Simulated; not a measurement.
# C2H8AlBS at 2 levels of theory: results, times and hardware

C2H8AlBS has 13 atoms, and is taken here as neutral and with spin multiplicity 3, which need not be its ground state. A run at the r²SCANh-D4/def2-TZVPD level (272 basis functions) finished in 28 s, on 4 threads of an Arm Neoverse V1. Every run below took under a minute.

Neighbour distances include: Al–S 2.39 Å, C–S 1.83 Å, Al–C 2.09 Å, Al–B 2.54 Å. Single point with forces, run with an electronic-structure code. Settings: def2-TZVPD (272 functions); unrestricted. r²SCANh-D4 took 28 s on 4 threads of an Arm Neoverse V1. Result: energy −746.26996 hartree, dipole 3.84 D.

Another geometry was used too. Neighbour distances include: Al–S 2.55 Å, C–S 1.91 Å, Al–C 2.28 Å, Al–B 2.53 Å. The geometry need not be a minimum. Single point, run with an electronic-structure code. Settings: aug-cc-pVTZ (422 functions); unrestricted. HF took 32 s on 4 threads of an Arm Neoverse V1. Result: energy −744.37799 hartree.

The r²SCANh-D4/def2-TZVPD run was launched with `dft run in.yaml --threads 4 --pin off --events-out ev --progress --plain --max-ram 10444MiB`.

Times are wall-clock times, each measured once on a host shared with other jobs, which makes it rough. The times of the program are those of a development build of December 2026. Unless noted, its times include a search for a lower state from other starts. Results belong to these settings; their convergence is not shown here.
